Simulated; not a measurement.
# What HF and r²SCAN cost for CH2BLiZn

CH2BLiZn has 6 atoms, and is taken here as neutral and with spin multiplicity 1. A run at the r²SCAN-D4/def2-SVP level (78 basis functions) finished in 1.9 s, on 2 threads of an Arm Neoverse V1. Every run below took under ten seconds.

Neighbour distances include: Zn–C 1.83 Å, Li–Zn 2.75 Å, B–C 1.33 Å, Li–C 2.12 Å. Single points, computed with an electronic-structure code. Hardware for each run: 2 threads of an Arm Neoverse V1.
- r²SCAN-D4 (def2-SVP, 78 functions; no search from other starts): 1.9 s; energy −1850.50598 hartree
- HF (STO-3G, 35 functions): 0.44 s; energy −1827.49283 hartree

No ratio is drawn from the two times, since the runs differ in settings.

The r²SCAN-D4/def2-SVP run was launched with `dft run input.yaml --threads 2 --pin off --max-ram 4350MiB --events-out events.jsonl --progress --plain --runs-dir runs`.

Each time is the wall time of a single run on a host shared with other jobs, which makes it rough. The program was a development build of December 2026, and later builds may differ in speed. Unless noted, its times include a search for a lower state from other starts. Results belong to these settings; their convergence is not shown here.
